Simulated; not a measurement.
# How long does CCSD(T) take for Cu3H2?

Cu3H2 has 5 atoms, and is taken here with a charge of +1 and with spin multiplicity 3, which need not be its ground state. A run at the CCSD(T)/def2-TZVP level (147 basis functions) finished in 85 s, on 4 threads of an Arm Neoverse V2, building on an earlier run. Every run below took under five minutes.

Neighbour distances: Cu–Cu 2.57 to 3.30 Å, Cu–H 1.55 to 1.71 Å. Single points, computed with an electronic-structure code. Settings: unrestricted; no search from other starts. Hardware for each run: 4 threads of an Arm Neoverse V2.

| Method | Basis | Energy (hartree) | Correlation energy (hartree) | Wall time | Notes |
| --- | --- | --- | --- | --- | --- |
| BLYP-D4 | def2-TZVP (147 functions) | −4922.76070 | – | 4.9 s | started from an earlier run |
| PBE-D4 | def2-TZVP (147 functions) | −4921.72679 | – | 4.0 s | started from an earlier run |
| r²SCAN-D4 | def2-TZVP (147 functions) | −4922.41117 | – | 9.0 s | started from an earlier run |
| HF | STO-3G (56 functions) | −4862.33540 | – | 6.0 s |  |
| B3LYP-D4 | def2-TZVP (147 functions) | −4922.60417 | – | 7.0 s | started from an earlier run |
| BHLYP-D4 | def2-TZVP (147 functions) | −4922.27915 | – | 10 s | started from an earlier run |
| PBE0-D4 | def2-TZVP (147 functions) | −4921.70959 | – | 7.0 s | started from an earlier run |
| B2PLYP | def2-TZVP (147 functions) | −4921.52191 | – | 11 s | 27 frozen orbitals; started from an earlier run |
| RPA@PBE | def2-TZVP (147 functions) | −4919.14709 | −1.66646 | 6.5 s | 27 frozen orbitals; started from an earlier run |
| CCSD(T) | def2-TZVP (147 functions) | −4918.83269 | −1.09412 | 85 s | 27 frozen orbitals; started from an earlier run |

No ratio to PBE-D4/def2-TZVP is drawn for the higher levels, because of different settings or a start from an earlier run. ⟨S²⟩ of the unrestricted determinant reaches 6.24, against 2.00 for a pure spin state.

The CCSD(T)/def2-TZVP run was launched with `dft run in.yaml --threads 4 --pin off --events-out ev --progress --plain --max-ram 3916MiB`.

Each time is the wall time of a single run on a host shared with other jobs, which makes it rough. The program was a development build of December 2026, and later builds may differ in speed. The results hold for the settings shown, and need not be converged.
